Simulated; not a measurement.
# Timings for SnNH7Se: PBE, CCSD(T) and more

SnNH7Se has 10 atoms, and is taken here as neutral and with spin multiplicity 1. A run at the CCSD(T)/def2-TZVPP level (227 basis functions) took 60 s, on 8 threads of a virtual AMD Turin. Every run below took under five minutes.

Neighbour distances: Sn–N 2.05 Å, Sn–H 1.70 to 1.71 Å, Se–H 1.47 to 1.49 Å, N–H 1.01 Å. No bond of normal length joins SnNH5 and H2Se, which come within 2.06 Å. Single points, computed with an electronic-structure code. Settings: core potential. Hardware for each run: 8 threads of a virtual AMD Turin.

| Method | Basis | Energy (hartree) | Correlation energy (hartree) | HOMO–LUMO gap (eV) | Wall time | Notes |
| --- | --- | --- | --- | --- | --- | --- |
| LDA | def2-TZVPP (227 functions) | −2670.54106 | – | – | 1.2 s |  |
| PBE-D4 | def2-TZVPP (227 functions) | −2674.37626 | – | – | 1.4 s |  |
| B97M-V | def2-TZVPP (227 functions) | −2674.37449 | – | – | 3.4 s |  |
| r²SCAN-D4 | def2-TZVPP (227 functions) | −2674.85100 | – | – | 1.9 s |  |
| B3LYP-D4 | def2-TZVPP (227 functions) | −2674.94624 | – | – | 1.7 s |  |
| PBE0-D4 | def2-TZVPP (227 functions) | −2674.47123 | – | 6.08 | 2.0 s |  |
| ωB97M-V | def2-TZVPP (227 functions) | −2674.58616 | – | – | 3.8 s |  |
| B2PLYP | def2-TZVPP (227 functions) | −2674.17428 | – | – | 3.2 s | 14 frozen orbitals |
| MP2 | def2-QZVPP (438 functions) | −2673.15907 | −1.39014 | – | 9.0 s | 14 frozen orbitals |
| RPA@PBE | def2-TZVPP (227 functions) | −2673.00383 | −1.34114 | – | 3.1 s | 14 frozen orbitals |
| CCSD(T) | def2-TZVPP (227 functions) | −2672.63237 | −0.91594 | – | 60 s | 14 frozen orbitals |

At the same numerical settings on the same kind of machine, B2PLYP/def2-TZVPP took about 2.3 times as long as PBE-D4/def2-TZVPP, RPA@PBE/def2-TZVPP about 2.2 times and CCSD(T)/def2-TZVPP about 43 times. No ratio to PBE-D4/def2-TZVPP is drawn for MP2/def2-QZVPP, since the runs differ in settings.

The CCSD(T)/def2-TZVPP run was launched with `dft run in.yaml --threads 8 --pin off --events-out ev --progress --plain --max-ram 19148MiB`.

Each time is the wall time of a single run on a host shared with other jobs, which makes it rough. The program was a development build of December 2026, and later builds may differ in speed. Unless noted, its times include a search for a lower state from other starts. Results belong to these settings; their convergence is not shown here.
